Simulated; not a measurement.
How long does r²SCAN take for CH10AlBSi2?

CH10AlBSi2 (SMILES BC[SiH2][SiH2][AlH2]) has 15 atoms, and is taken here as neutral and with spin multiplicity 1. A run at the r²SCAN-D4/def2-SVP level (132 basis functions) took 3.6 s, on 2 threads of an Arm Neoverse V2.

Neighbour distances include: Si–Si 2.34 Å, Al–Si 2.43 Å, Si–C 1.95 Å, B–C 1.52 Å. Single points, run with an electronic-structure code. Hardware for each run: 2 threads of an Arm Neoverse V2.

Method     Basis                     Energy (hartree)  Wall time  Notes
r²SCAN-D4  def2-SVP (132 functions)  −889.90760        3.6 s      no search from other starts
HF         STO-3G (47 functions)     −877.81673        0.24 s

No cost ratio is given, since the runs differ in settings.

The r²SCAN-D4/def2-SVP run was launched with:
    dft run input.yaml --threads 2 --pin off --max-ram 4350MiB --events-out events.jsonl --progress --plain --runs-dir runs

Each time is the wall time of a single run on a host shared with other jobs, which makes it rough. The times of the program are those of a development build of December 2026. Unless noted, its times include a search for a lower state from other starts. The results hold for the settings shown, and need not be converged.
